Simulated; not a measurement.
# How long does PBE0-DH take for C3H12AlNO?

C3H12AlNO has 18 atoms, and is taken here with a charge of −1 and with spin multiplicity 2. A run at the PBE0-DH/cc-pVTZ level (352 basis functions) needed 62 s, on 4 threads of an Arm Neoverse V1.

Neighbour distances include: Al–O 1.74 Å, Al–N 2.04 Å, Al–C 1.97 Å, C–N 1.47 Å. Single point with forces, run with an electronic-structure code. Settings: cc-pVTZ (352 functions); unrestricted; density fitting. PBE0-DH (10 frozen orbitals) took 62 s on 4 threads of an Arm Neoverse V1. Result: energy −493.66293 hartree.

Another geometry was used too. Neighbour distances include: Al–O 1.90 Å, Al–N 2.28 Å, Al–C 1.78 to 1.87 Å, C–N 1.68 Å. No bond of normal length joins C3H10AlNO, H and H, which come within 1.41 Å. The geometry need not be a minimum. Single point with forces, computed with an electronic-structure code. Settings: pcseg-2 (352 functions); unrestricted. B97 took 43 s on 4 threads of an Arm Neoverse V1. Result: energy −493.33693 hartree.

The PBE0-DH/cc-pVTZ run was launched with `dft run in.yaml --threads 4 --pin off --events-out ev --progress --plain --max-ram 11315MiB`.

Times are wall-clock times, each measured once on a shared host, where other jobs can slow it. The program was a development build of December 2026, and later builds may differ in speed. Unless noted, its times include a search for a lower state from other starts. The results hold for the settings shown, and need not be converged.
